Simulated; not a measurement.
# CGe4: results and run times by method

CGe4 has 5 atoms, and is taken here with a charge of +1 and with spin multiplicity 2. A run at the CCSD(T)/def2-SVP level (142 basis functions) needed 1.8 min, on 4 threads of an Arm Neoverse V2, building on an earlier run. Every run below took under five minutes.

Neighbour distances: Ge–Ge 2.55 Å, Ge–C 1.96 Å. Single points, run with an electronic-structure code. Settings: unrestricted; no search from other starts. Hardware for each run: 4 threads of an Arm Neoverse V2.

| Method | Basis | Energy (hartree) | Correlation energy (hartree) | Wall time | Notes |
| --- | --- | --- | --- | --- | --- |
| PBE-D4 | def2-TZVP (223 functions) | −8344.57059 | – | 13 s | started from an earlier run |
| r²SCAN-D4 | def2-TZVP (223 functions) | −8345.78022 | – | 69 s | started from an earlier run |
| PBE0-D4 | def2-TZVP (223 functions) | −8344.75496 | – | 30 s |  |
| CCSD(T) | def2-SVP (142 functions) | −8338.92614 | −0.99327 | 1.8 min | 37 frozen orbitals; started from an earlier run |

No ratio to PBE-D4/def2-TZVP is drawn for r²SCAN-D4/def2-TZVP, PBE0-D4/def2-TZVP or CCSD(T)/def2-SVP, because of different settings or a start from an earlier run. ⟨S²⟩ of the unrestricted determinant reaches 1.27, against 0.75 for a pure spin state.

The CCSD(T)/def2-SVP run was launched with `dft run in.yaml --threads 4 --pin off --events-out ev --progress --plain --max-ram 4787MiB`.

Times are wall-clock times, each measured once on a host shared with other jobs, which makes it rough. The program was a development build of December 2026, and later builds may differ in speed. The results hold for the settings shown, and need not be converged.
